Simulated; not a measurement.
How long does HSE06 take for W16NS32O2?

The system is a slab of composition W16NS32O2. A run at the HSE06-D3(BJ) level (51 atoms, 1×1×1 k mesh) took 54 s, on one NVIDIA H100 GPU and 4 threads of an AMD EPYC 7R13 (Zen 3). Every run below took under a minute.

Cell: 51 atoms, edges of 12.612, 12.612 and 18.640 Å, angles of 90°, 90° and 120°. Single points, run with an electronic-structure code. Settings: a 1×1×1 k mesh; spin-polarised. Each one ran with one NVIDIA H100 GPU and 4 threads of an AMD EPYC 7R13 (Zen 3).

Method         Basis        Gap (eV)  Largest force (eV/Å)  Net moment (μB)  Wall time  Notes
PBE            PAW, 420 eV  0.73      0.102                 1.00             10 s       also forces
revPBE-D3(BJ)  PAW, 420 eV  0.74      0.332                 1.00             15 s       also forces
r²SCAN         PAW, 500 eV  1.04      0.876                 1.00             21 s       also forces
HSE06-D3(BJ)   PAW, 420 eV  –         –                     1.00             54 s

No ratio to PBE is drawn for r²SCAN or HSE06-D3(BJ), since the runs differ in settings.

Each time is the wall time of a single run on a host shared with other jobs, which makes it rough. Other jobs may have used the GPU too. The program was a development build of December 2026, and later builds may differ in speed. Gaps lie between the cell's highest filled and lowest empty level on the k mesh. The results hold for the settings shown, and need not be converged.
